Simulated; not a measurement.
# What r²SCAN and CCSD(T) cost for GaB2H3O

GaB2H3O (SMILES O=B[BH2-][GaH+]) has 7 atoms, and is taken here as neutral and with spin multiplicity 1. A run at the CCSD(T)/def2-TZVP level (159 basis functions) needed 25 s, on 2 threads of an Intel Xeon Platinum 8375C (Ice Lake). Every run below took under a minute.

Neighbour distances include: Ga–B 2.03 Å, B–O 1.21 Å, B–B 1.67 Å, Ga–H 1.59 Å. Single points, run with an electronic-structure code. Hardware for each run: 2 threads of an Intel Xeon Platinum 8375C (Ice Lake).
- PBE0 (def2-TZVPD, 195 functions; also forces): 4.2 s; energy −2051.24866 hartree, HOMO–LUMO gap 5.52 eV, dipole 6.25 D
- CCSD(T) (def2-TZVP, 159 functions; 12 frozen orbitals): 25 s; energy −2049.98870 hartree, correlation energy −0.69813 hartree

No ratio is drawn from the two times, since the runs differ in settings.

Another geometry was used too. Neighbour distances include: Ga–B 2.23 Å, B–O 1.20 Å, B–B 1.64 Å, Ga–H 1.79 Å. Single point, computed with an electronic-structure code. Settings: def2-SVP (89 functions); no search from other starts. r²SCAN-D4 took 1.1 s on 2 threads of an Intel Xeon Platinum 8375C (Ice Lake). Result: energy −2051.16653 hartree, HOMO–LUMO gap 3.91 eV.

The CCSD(T)/def2-TZVP run was launched with `dft run input.yaml --threads 2 --pin off --max-ram 4350MiB --events-out events.jsonl --progress --plain --runs-dir runs`.

Times are wall-clock times, each measured once on a shared host, where other jobs can slow it. The times of the program are those of a development build of December 2026. Unless noted, its times include a search for a lower state from other starts. The results hold for the settings shown, and need not be converged.
